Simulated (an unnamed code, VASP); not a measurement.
# How long does HSE06 take for Si7C?

The system is a crystal of composition Si7C. A run at the HSE06 level (8 atoms, 6×6×4 k mesh) finished in 94 s in the unnamed code, on 8 threads of an Intel Xeon 6975P-C (Granite Rapids).

Cell: 8 atoms, space group Cm, edges of 3.627, 6.333 and 6.343 Å, angles of 99.7°, 90° and 106.6°, 17.18 Å³ per atom. Single points with forces and stress, run with the unnamed code. Settings: no spin polarisation.

| Method | Basis | k mesh | Gap (eV) | Pressure (GPa) | Largest force (eV/Å) | Wall time | Hardware | Notes |
| --- | --- | --- | --- | --- | --- | --- | --- | --- |
| PBEsol | PAW (an earlier set), 420 eV | 6×6×4 | none | 0.0 | 0.062 | 5.5 s | 3 threads, Intel Xeon at 2.3 GHz |  |
| r²SCAN | PAW (an earlier set), 500 eV | 10×10×6 | none | 0.8 | 0.232 | 38 s | 4 threads, Arm Neoverse V2 |  |
| HSE06 | PAW (an earlier set), 420 eV | 6×6×4 | none | 0.2 | 0.170 | 94 s | 8 threads, Intel Xeon 6975P-C (Granite Rapids) | also bands on a path |

No ratio to PBEsol is drawn for r²SCAN or HSE06, since the runs differ in hardware and settings.

Starting cell: 8 atoms, space group Cm, edges of 3.676, 6.366 and 6.366 Å, angles of 99.6°, 90° and 106.8°, 17.56 Å³ per atom. Relaxations of cell and atoms, computed with VASP 6.6.1. Settings: a 6×6×4 k mesh; no spin polarisation. Each run used 1 MPI rank on an AMD EPYC (Zen 5).

| Method | Basis | Relaxed volume (Å³/atom) | Gap (eV) |
| --- | --- | --- | --- |
| PBE | PAW (C, Si), 600 eV | 17.56 | none |
| r²SCAN | PAW (C, Si), 660 eV | 17.32 | none |

The HSE06 run was launched with `dft run input.yaml --threads 8 --pin off --max-ram 22528MiB --backend cpu --events-out ev --progress --plain --runs-dir out`.

Times are wall-clock times, each measured once on a shared host, where other jobs can slow it. The times of the unnamed code are those of a development build of December 2026. Results belong to these settings; their convergence is not shown here.
